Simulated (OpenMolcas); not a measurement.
# What PBE and CCSD(T) cost for B2H2Cl2

B2H2Cl2 has 6 atoms, and is taken here as neutral and with spin multiplicity 1. A run at the CCSD(T)/aug-cc-pVDZ level (118 basis functions) took 5.8 min in OpenMolcas, on 1 thread of an Intel Xeon 6975P-C (Granite Rapids).

Neighbour distances: B–Cl 1.83 to 1.84 Å, B–B 1.57 Å, B–H 1.20 Å. Single points, computed with OpenMolcas 26.06. Settings: aug-cc-pVDZ (118 functions). Each run used 1 thread of an Intel Xeon 6975P-C (Granite Rapids).

| Method | Energy (hartree) | Correlation energy (hartree) | HOMO–LUMO gap (eV) | Dipole (D) | Wall time | Notes |
| --- | --- | --- | --- | --- | --- | --- |
| PBE | −970.86841 | – | 2.46 | 0.87 | 35 s |  |
| revPBE | −971.15173 | – | 2.51 | 0.88 | 36 s |  |
| TPSS | −971.39471 | – | 2.72 | 0.95 | 47 s |  |
| r²SCAN | −971.23752 | – | 2.96 | 1.05 | 46 s |  |
| HF | −969.57553 | – | 11.51 | 1.65 | 13 s |  |
| B3LYP | −971.37321 | – | 4.27 | 1.11 | 33 s |  |
| M06-2X | −971.27771 | – | 6.96 | 1.32 | 42 s |  |
| PBE0 | −970.95922 | – | 4.72 | 1.16 | 30 s |  |
| B2PLYP | −970.98852 | – | – | – | 34 s | 12 frozen orbitals |
| MP2 | −970.02845 | −0.45292 | – | – | 14 s | 12 frozen orbitals |
| CCSD(T) | −970.09093 | −0.51540 | – | – | 5.8 min | 12 frozen orbitals; Cholesky decomposition |

At the same numerical settings on the same kind of machine, PBE0 took about 0.86 times as long as PBE, B2PLYP about as long and MP2 about 0.39 times. A ratio under one can come from fewer iterations or a quieter host. No ratio to PBE is drawn for CCSD(T), since the runs differ in settings.

The CCSD(T) run was launched with `pymolcas calc.input > calc.log`.

Each time is the wall time of a single run on a host shared with other jobs, which makes it rough. The results hold for the settings shown, and need not be converged.
